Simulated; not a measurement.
# SbH3O: results and run times by method

SbH3O has 5 atoms, and is taken here with a charge of −1 and with spin multiplicity 2. A run at the HSE06-D4/def2-mTZVPP level (75 basis functions) finished in 2.2 s, on 2 threads of an Arm Neoverse V1. Every run below took under ten seconds.

Neighbour distances: Sb–O 1.95 Å, Sb–H 1.63 to 1.72 Å, O–H 1.14 Å. The geometry need not be a minimum. Single point, run with an electronic-structure code. Settings: def2-TZVPD (123 functions); unrestricted; core potential. LC-ωPBE took 4.3 s on 2 threads of an Arm Neoverse V1. Result: energy −317.26137 hartree.

Another geometry was used too. Neighbour distances: Sb–O 1.89 Å, Sb–H 1.64 Å, O–H 0.92 Å. The geometry need not be a minimum. Single point with forces, computed with an electronic-structure code. Settings: def2-mTZVPP (75 functions); unrestricted; core potential. HSE06-D4 took 2.2 s on 2 threads of an Arm Neoverse V1. Result: energy −317.17384 hartree.

The HSE06-D4/def2-mTZVPP run was launched with `dft run in.yaml --threads 2 --pin off --events-out ev --progress --plain --max-ram 4352MiB`.

Times are wall-clock times, each measured once on a host shared with other jobs, which makes it rough. The times of the program are those of a development build of December 2026. Unless noted, its times include a search for a lower state from other starts. Results belong to these settings; their convergence is not shown here.
